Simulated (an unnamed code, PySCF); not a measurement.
# Timings for CH3BiCl2O: PBE, CCSD(T) and more

CH3BiCl2O (SMILES C[O][Bi]([Cl])[Cl]) has 8 atoms, and is taken here as neutral and with spin multiplicity 1. A run at the CCSD(T)/def2-SVP level (105 basis functions) needed 94 s in the unnamed code, on 1 thread of an Arm Neoverse V1.

Neighbour distances: Bi–Cl 2.44 Å, Bi–O 2.03 Å, C–O 1.41 Å, C–H 1.09 to 1.10 Å. Single points, run with the unnamed code. Settings: def2-SVP (105 functions); core potential. Each run used 1 thread of an Arm Neoverse V1.

| Method | Energy (hartree) | Correlation energy (hartree) | HOMO–LUMO gap (eV) | Wall time | Notes |
| --- | --- | --- | --- | --- | --- |
| PBE | −1249.38819 | – | 4.20 | 13 s |  |
| SVWN5 | −1245.72654 | – | 4.10 | 8.4 s |  |
| r²SCAN | −1249.85339 | – | 4.71 | 27 s |  |
| HF | −1246.71771 | – | 12.70 | 6.6 s |  |
| B3LYP | −1249.96732 | – | 6.01 | 15 s |  |
| PBE0 | −1249.43868 | – | 6.49 | 15 s |  |
| MP2 | −1247.42233 | −0.70463 | – | 8.4 s | 16 frozen orbitals |
| CCSD(T) | −1247.48653 | −0.76882 | – | 94 s | 16 frozen orbitals |

At the same numerical settings on the same kind of machine, PBE0 took about 0.57 times as long as r²SCAN. A ratio under one can come from fewer iterations or a quieter host. No ratio to r²SCAN is drawn for B3LYP, MP2 or CCSD(T), because of different settings or possibly different loads on the hosts. MP2 gives 92 % of the correlation energy of CCSD(T).

The geometry is the same as above. Single points, run with PySCF 2.14.0. Settings: core potential. Each one ran with 1 thread of an Intel Xeon at 2.7 GHz.

| Method | Basis | Energy (hartree) | HOMO–LUMO gap (eV) | Dipole (D) | Notes |
| --- | --- | --- | --- | --- | --- |
| HF | def2-SVP (105 functions) | −1246.71771 | 12.70 | 3.18 | also forces |
| B3LYP | def2-SVP (105 functions) | −1249.96732 | 6.01 | 2.69 | also forces |
| B2PLYP | def2-TZVP (204 functions) | −1249.76693 | – | – | 16 frozen orbitals |

The CCSD(T)/def2-SVP run was launched with `dft run job.yaml --threads 1 --pin off --max-ram 2610MiB --events-out events.jsonl --progress --plain --runs-dir runs`.

Times are wall-clock times, each measured once on a shared host, where other jobs can slow it. The unnamed code was a development build of December 2026, and later builds may differ in speed. Unless noted, its times include a search for a lower state from other starts. The results hold for the settings shown, and need not be converged.
